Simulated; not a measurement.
# AlGeSiH5: results and run times by method

AlGeSiH5 has 8 atoms, and is taken here as neutral and with spin multiplicity 1. A run at the r²SCAN-D4/def2-SVP level (93 basis functions) took 1.6 s, on 2 threads of an Intel Xeon Platinum 8259CL (Cascade Lake). Every run below took under ten seconds.

Neighbour distances include: Ge–Si 2.31 Å, Al–Ge 2.47 Å, Al–Si 2.85 Å, Ge–H 1.88 Å. Single points, run with an electronic-structure code. Hardware for each run: 2 threads of an Intel Xeon Platinum 8259CL (Cascade Lake).

| Method | Basis | Energy (hartree) | HOMO–LUMO gap (eV) | Wall time | Notes |
| --- | --- | --- | --- | --- | --- |
| r²SCAN-D4 | def2-SVP (93 functions) | −2611.37807 | 3.03 | 1.6 s | no search from other starts |
| HF | STO-3G (41 functions) | −2579.12722 | – | 0.28 s |  |

No cost ratio is given, since the runs differ in settings.

The r²SCAN-D4/def2-SVP run was launched with `dft run input.yaml --threads 2 --pin off --max-ram 4350MiB --events-out events.jsonl --progress --plain --runs-dir runs`.

Times are wall-clock times, each measured once on a shared host, where other jobs can slow it. The program was a development build of December 2026, and later builds may differ in speed. Unless noted, its times include a search for a lower state from other starts. Results belong to these settings; their convergence is not shown here.
